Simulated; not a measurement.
# Timings for V2O5: PBE, HSE06 and more

The system is a crystal of composition V2O5. A run at the HSE06 level (14 atoms, 4×2×4 k mesh) needed 1.7 min, on 8 threads of an Arm Neoverse V2. Every run below took under ten minutes.

Cell: 14 atoms, space group Pmmn, edges of 3.535, 11.564 and 4.221 Å, angles of 90°, 12.33 Å³ per atom. Single points with forces, stress and bands on a path, computed with an electronic-structure code. Settings: no spin polarisation. Hardware for each run: 8 threads of an Arm Neoverse V2.

| Method | Basis | k mesh | Gap (eV) | Pressure (GPa) | Largest force (eV/Å) | Wall time |
| --- | --- | --- | --- | --- | --- | --- |
| PBE | PAW, 420 eV | 8×2×6 | 1.74 | 6.3 | 0.513 | 9.5 s |
| r²SCAN | PAW, 500 eV | 8×2×6 | 2.05 | 1.0 | 0.071 | 11 s |
| HF | PAW, 420 eV | 4×2×4 | 12.23 | −10.9 | 4.512 | 2.2 min |
| HSE06 | PAW, 420 eV | 4×2×4 | 3.26 | −2.3 | 1.267 | 1.7 min |
| PBE0 | PAW, 420 eV | 4×2×4 | 4.02 | −2.4 | 1.279 | 88 s |

With matching settings and hardware, PBE0 took about 0.66 times as long as HF. A ratio under one can come from fewer iterations or a quieter host.

Starting cell: 14 atoms, space group Pmmn, edges of 11.590, 4.402 and 3.547 Å, angles of 90°, 12.92 Å³ per atom. Relaxations of cell and atoms, run with an electronic-structure code. Settings: a 4×6×8 k mesh; no spin polarisation. Hardware for each run: 8 threads of an Arm Neoverse V1.

| Method | Basis | Relaxed volume (Å³/atom) | Gap (eV) | Wall time |
| --- | --- | --- | --- | --- |
| PBE | PAW, 420 eV | 14.32 | 2.06 | 6.4 min |
| r²SCAN | PAW, 500 eV | 12.74 | 2.20 | 3.3 min |

No ratio is drawn from the two times, since the runs differ in settings.

The HSE06 run was launched with `dft run input.yaml --threads 8 --pin off --max-ram 20275MiB --backend cpu --events-out ev --progress --plain --runs-dir out`.

Each time is the wall time of a single run on a shared host, where other jobs can slow it. The program was a development build of December 2026, and later builds may differ in speed. Gaps are read on the k mesh, which can miss the band edges. Results belong to these settings; their convergence is not shown here.
